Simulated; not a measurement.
# Timings for CH7OPSi2: PBE and r²SCAN

CH7OPSi2 (SMILES C[SiH2]P1O[SiH2]1) has 12 atoms, and is taken here as neutral and with spin multiplicity 1. A geometry optimisation at the r²SCAN/STO-3G level (44 basis functions) finished in 3.6 min, on 1 thread of an Arm Neoverse V1. Every run below took under five minutes.

Neighbour distances at the start include: Si–P 2.20 to 2.22 Å, P–O 1.50 Å, Si–O 1.64 Å, Si–C 1.77 Å. Geometry optimisations, run with an electronic-structure code. Settings: STO-3G (44 functions).

| Method | Energy (hartree) | Dipole (D) | Wall time | Hardware |
| --- | --- | --- | --- | --- |
| PBE | −1025.16466 | 1.32 | 2.8 min | 1 thread, Intel Xeon at 2.7 GHz |
| r²SCAN | −1025.68780 | 1.45 | 3.6 min | 1 thread, Arm Neoverse V1 |

No cost ratio is given, since the runs differ in hardware.

The r²SCAN run was launched with `dft run input.yaml --threads 1 --pin off --max-ram 2048MiB --backend cpu --events-out ev --progress --plain --runs-dir out`.

Each time is the wall time of a single run on a host shared with other jobs, which makes it rough. The times of the program are those of a development build of December 2026. Unless noted, its times include a search for a lower state from other starts. Results belong to these settings; their convergence is not shown here.
